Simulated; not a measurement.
C3H7KO: results and run times by method

C3H7KO has 12 atoms, and is taken here as neutral and with spin multiplicity 1. A run at the r²SCAN-D4/def2-SVP level (115 basis functions) took 2.8 s, on 2 threads of an Arm Neoverse V2. Every run below took under ten seconds.

Neighbour distances include: K–O 2.85 Å, K–C 3.47 Å, C–O 1.38 Å, C–C 1.32 to 1.50 Å. Single points, run with an electronic-structure code. Hardware for each run: 2 threads of an Arm Neoverse V2.

Method     Basis                     Energy (hartree)  Wall time  Notes
r²SCAN-D4  def2-SVP (115 functions)  −793.21208        2.8 s      no search from other starts
HF         STO-3G (40 functions)     −783.07263        0.18 s

No ratio is drawn from the two times, since the runs differ in settings.

The r²SCAN-D4/def2-SVP run was launched with:
    dft run input.yaml --threads 2 --pin off --max-ram 4350MiB --events-out events.jsonl --progress --plain --runs-dir runs

Times are wall-clock times, each measured once on a host shared with other jobs, which makes it rough. The program was a development build of December 2026, and later builds may differ in speed. Unless noted, its times include a search for a lower state from other starts. The results hold for the settings shown, and need not be converged.
